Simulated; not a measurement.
# Timings for BSiNH5SBr: r²SCAN50 and LC-ωPBE

BSiNH5SBr has 10 atoms, and is taken here with a charge of +1 and with spin multiplicity 2. A run at the LC-ωPBE/ANO-RCC-VTZP level (241 basis functions) finished in 57 s, on 4 threads of an Arm Neoverse V2. Every run below took under a minute.

Neighbour distances include: Si–Br 2.24 Å, B–S 1.82 Å, B–Si 2.01 Å, B–N 1.39 Å. Single points, computed with an electronic-structure code. Each run used 4 threads of an Arm Neoverse V2.
- LC-ωPBE (ANO-RCC-VTZP, 241 functions; unrestricted; also forces): 57 s; energy −3377.58455 hartree
- r²SCAN50-D4 (aug-cc-pVDZ, 181 functions; restricted open-shell): 35 s; energy −3344.04448 hartree

No ratio is drawn from the two times, since the runs differ in settings.

The LC-ωPBE/ANO-RCC-VTZP run was launched with `dft run in.yaml --threads 4 --pin off --events-out ev --progress --plain --max-ram 10444MiB`.

Times are wall-clock times, each measured once on a shared host, where other jobs can slow it. The program was a development build of December 2026, and later builds may differ in speed. Unless noted, its times include a search for a lower state from other starts. The results hold for the settings shown, and need not be converged.
